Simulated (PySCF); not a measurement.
# Timings for C4H3F3: KT3 and PBE0

C4H3F3 (SMILES C#CCC(F)(F)F) has 10 atoms, and is taken here as neutral and with spin multiplicity 1. A TDDFT calculation at the PBE0/def2-SVPD level (173 basis functions) finished in 32 s in PySCF, on 1 thread of an Intel Xeon at 2.7 GHz. Every run below took under a minute.

Neighbour distances: C–F 1.34 Å, C–C 1.20 to 1.52 Å, C–H 1.05 to 1.09 Å. TDDFT calculations with polarisability, computed with PySCF 2.14.0 (with in-house routines). Settings: def2-SVPD (173 functions); density fitting. Each one ran with 1 thread of an Intel Xeon at 2.7 GHz.

| Method | Lowest singlet excitation (eV) | HOMO–LUMO gap (eV) | Wall time | Notes |
| --- | --- | --- | --- | --- |
| KT3 | 6.61 | 6.58 | 33 s | 3 singlets and 5 triplets |
| PBE0 | 6.70 | 8.82 | 32 s | 6 singlets and 2 triplets |

No ratio is drawn from the two times, since the runs differ in settings.

Times are wall-clock times, each measured once on a host shared with other jobs, which makes it rough. The results hold for the settings shown, and need not be converged.
